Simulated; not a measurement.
# Timings for SiH2Cl: PBE, CCSD(T) and more

SiH2Cl has 4 atoms, and is taken here with a charge of +1 and with spin multiplicity 1. A run at the CCSD(T)/def2-TZVPP level (112 basis functions) finished in 2.9 s, on 2 threads of an Intel Xeon Platinum 8375C (Ice Lake). Every run below took under ten seconds.

Neighbour distances: Si–Cl 2.12 Å, Cl–H 1.38 Å. Single points, computed with an electronic-structure code. Settings: def2-TZVPP (112 functions). Each one ran with 2 threads of an Intel Xeon Platinum 8375C (Ice Lake).
- PBE-D4: 1.4 s; energy −750.08408 hartree
- r²SCAN-D4: 2.8 s; energy −750.34583 hartree
- B3LYP-D4: 0.75 s; energy −750.44875 hartree
- PBE0-D4: 1.1 s; energy −750.13275 hartree, HOMO–LUMO gap 2.59 eV
- ωB97M-V: 2.4 s; energy −750.35414 hartree
- CCSD(T) (10 frozen orbitals): 2.9 s; energy −749.46329 hartree, correlation energy −0.37011 hartree

At the same numerical settings on the same kind of machine, r²SCAN-D4 took about 2.0 times as long as PBE-D4, ωB97M-V about 1.7 times and CCSD(T) about 2.0 times. No ratio to PBE-D4 is drawn for B3LYP-D4, because of a very short run.

The CCSD(T) run was launched with `dft run in.yaml --threads 2 --pin off --events-out ev --progress --plain --max-ram 4352MiB`.

Each time is the wall time of a single run on a shared host, where other jobs can slow it. The program was a development build of December 2026, and later builds may differ in speed. Unless noted, its times include a search for a lower state from other starts. Results belong to these settings; their convergence is not shown here.
